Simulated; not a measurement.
# InGeSiH4 at 2 levels of theory: results, times and hardware

InGeSiH4 has 7 atoms, and is taken here with a charge of +1 and with spin multiplicity 1. A run at the r²SCAN-D4/def2-SVP level (96 basis functions) took 1.6 s, on 2 threads of an Intel Xeon Platinum 8488C (Sapphire Rapids). Every run below took under ten seconds.

Neighbour distances: In–Ge 3.24 Å, In–Si 3.03 Å, Ge–H 1.59 to 1.71 Å, Si–H 1.49 to 1.54 Å. Single points, run with an electronic-structure code. Each run used 2 threads of an Intel Xeon Platinum 8488C (Sapphire Rapids).

| Method | Basis | Energy (hartree) | HOMO–LUMO gap (eV) | Wall time | Notes |
| --- | --- | --- | --- | --- | --- |
| r²SCAN-D4 | def2-SVP (96 functions) | −2558.37653 | 1.91 | 1.6 s | no search from other starts; core potential |
| HF | STO-3G (58 functions) | −8022.24837 | – | 0.71 s |  |

No ratio is drawn from the two times, since the runs differ in settings.

The r²SCAN-D4/def2-SVP run was launched with `dft run input.yaml --threads 2 --pin off --max-ram 4350MiB --events-out events.jsonl --progress --plain --runs-dir runs`.

Each time is the wall time of a single run on a host shared with other jobs, which makes it rough. The times of the program are those of a development build of December 2026. Unless noted, its times include a search for a lower state from other starts. Results belong to these settings; their convergence is not shown here.
